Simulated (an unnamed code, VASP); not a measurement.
# What r²SCAN cost for Ga2GeSe2

The system is a crystal of composition Ga2GeSe2. A run at the r²SCAN level (5 atoms, 12×12×12 k mesh) took 4.6 min in the unnamed code, on 1 thread of an AMD EPYC (Zen 3).

Starting cell: 5 atoms, space group R-3m, edges of 8.504 Å, angles of 26.5°, 21.60 Å³ per atom. Relaxation of cell and atoms, run with VASP 6.6.1. Settings: plane waves to 520 eV with PAW (Ga_d, Ge_d, Se); a 4×4×4 k mesh; no spin polarisation; PBE, with 1 MPI rank on an Intel Xeon Platinum 8488C (Sapphire Rapids). Result: relaxed volume 23.02 Å³/atom, no gap.

Another cell: 5 atoms, space group R-3m, edges of 8.328 Å, angles of 28.1°, 22.69 Å³ per atom. Single point with forces and stress, run with the unnamed code. Settings: plane waves to 500 eV with PAW; a 12×12×12 k mesh; no spin polarisation. r²SCAN took 4.6 min on 1 thread of an AMD EPYC (Zen 3). Result: no gap, pressure −1.6 GPa, largest force 0.044 eV/Å.

The r²SCAN run was launched with `dft run input.yaml --threads 1 --pin off --max-ram 2560MiB --backend cpu --events-out ev --progress --plain --runs-dir out`.

Each time is the wall time of a single run on a host shared with other jobs, which makes it rough. The times of the unnamed code are those of a development build of December 2026. The 4×4×4 mesh is coarse. The results hold for the settings shown, and need not be converged.
